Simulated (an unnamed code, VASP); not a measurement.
How long does r²SCAN take for CaPtS3?

The system is a crystal of composition CaPtS3. A relaxation of cell and atoms at the r²SCAN+rVV10 level (5 atoms, 6×6×6 k mesh) needed 33 min in VASP, with 1 MPI rank on an Intel Xeon (Emerald Rapids).

Starting cell: 5 atoms, space group R3m, edges of 4.667 Å, angles of 95.8°, 19.99 Å³ per atom. Relaxation of cell and atoms, run with VASP 6.6.1. Settings: plane waves to 550 eV with PAW (Ca_sv, Pt, S); a 6×6×6 k mesh; no spin polarisation. r²SCAN+rVV10 took 33 min with 1 MPI rank on an Intel Xeon (Emerald Rapids). Result: relaxed volume 20.36 Å³/atom, no gap.

The time of r²SCAN+rVV10 includes a first relaxation with PBE, which took 4.9 min.

Starting cell: 10 atoms, space group P1, edges of 4.594, 9.160 and 4.652 Å, angles of 96.4°, 96.1° and 95.4°, 19.23 Å³ per atom. Relaxation of cell and atoms, computed with the unnamed code. Settings: plane waves to 420 eV with PAW; a 4×2×4 k mesh; no spin polarisation. PBEsol result: relaxed volume 18.83 Å³/atom, gap 0.39 eV.

Each step of the r²SCAN+rVV10 run was launched with:
    mpirun -np 1 vasp_std > vasp.out

Times are wall-clock times, each measured once on a shared host, where other jobs can slow it. Gaps are read on the k mesh, which can miss the band edges. The results hold for the settings shown, and need not be converged.
